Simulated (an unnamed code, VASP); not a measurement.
# How long does G₀W₀@r²SCAN take for Pb2TeSe?

The system is a crystal of composition Pb2TeSe. A run at the G₀W₀@r²SCAN level (4 atoms, 4×4×4 k mesh) needed 1.8 h in VASP, with 1 MPI rank on an AMD EPYC (Zen 5).

Starting cell: 4 atoms, space group R-3m, edges of 7.780 Å, angles of 33.6°, 32.08 Å³ per atom. Relaxations of cell and atoms, computed with the unnamed code. Settings: no spin polarisation.

| Method | Basis | k mesh | Relaxed volume (Å³/atom) | Gap (eV) | Notes |
| --- | --- | --- | --- | --- | --- |
| PBE-D3(BJ) | PAW, 420 eV | 6×6×6 | 31.26 | 0.53 |  |
| r²SCAN | PAW, 500 eV | 9×9×9 | 32.07 | 0.94 | also fields on a grid |
| HSE06 | PAW, 420 eV | 4×4×4 | 31.90 | 0.98 | also fields on a grid |
| PBE0 | PAW, 420 eV | 4×4×4 | 31.91 | 1.55 |  |

No ratio to PBE-D3(BJ) is drawn for r²SCAN, HSE06 or PBE0, since the runs differ in hardware and settings.

Another cell: 4 atoms, space group R-3m, edges of 7.778 Å, angles of 33.6°, 32.07 Å³ per atom. Single points, run with VASP 6.6.1. Settings: a 4×4×4 k mesh; no spin polarisation. Hardware for each run: 1 MPI rank on an AMD EPYC (Zen 5).

| Method | Basis | Gap (eV) | Pressure (GPa) | Largest force (eV/Å) | Wall time | Notes |
| --- | --- | --- | --- | --- | --- | --- |
| r²SCAN | PAW (Pb_d, Se, Te), 550 eV | 0.89 | 0.0 | 0.038 | 7.5 min | also forces, stress and fields on a grid |
| G₀W₀@r²SCAN | PAW (Pb_d_GW, Se_GW, Te_GW), 500 eV | 0.96 | – | – | 1.8 h | 230 bands; screening to 80 eV; PRECFOCK = Fast |

No cost ratio is given, since the runs differ in settings. The 0.96 eV of G₀W₀@r²SCAN is a quasiparticle gap; its starting point has 0.89 eV. The time of r²SCAN includes a first step with PBE, which took 84 s. Of the 1.8 h for G₀W₀@r²SCAN, the GW step itself took 68 min.

Each step of the G₀W₀@r²SCAN run was launched with `mpirun -np 1 vasp_std > vasp.out`.

Times are wall-clock times, each measured once on a shared host, where other jobs can slow it. Gaps are read on the k mesh, which can miss the band edges. The results hold for the settings shown, and need not be converged.
